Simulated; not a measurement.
# CaMg2: results and run times by method

The system is a crystal of composition CaMg2. A relaxation of cell and atoms at the r²SCAN level (3 atoms, 6×6×4 k mesh) needed 38 s, on 1 thread of a virtual AMD Turin (Zen 5). Every run below took under a minute.

Starting cell: 3 atoms, space group P6/mmm, edges of 4.444, 4.444 and 4.798 Å, angles of 90°, 90° and 120°, 27.35 Å³ per atom. Relaxations of cell and atoms, run with an electronic-structure code. Settings: a 6×6×4 k mesh; no spin polarisation.

| Method | Basis | Relaxed volume (Å³/atom) | Gap (eV) | Wall time | Hardware |
| --- | --- | --- | --- | --- | --- |
| PBE | PAW, 420 eV | 28.72 | none | 12 s | 1 thread, Intel Xeon 6975P-C (Granite Rapids) |
| r²SCAN | PAW, 500 eV | 28.50 | none | 38 s | 1 thread, virtual AMD Turin (Zen 5) |

No ratio is drawn from the two times, since the runs differ in hardware and settings.

The r²SCAN run was launched with `dft run input.yaml --threads 1 --pin off --max-ram 3072MiB --backend cpu --events-out ev --progress --plain --runs-dir out`.

Times are wall-clock times, each measured once on a shared host, where other jobs can slow it. The program was a development build of December 2026, and later builds may differ in speed. The results hold for the settings shown, and need not be converged.
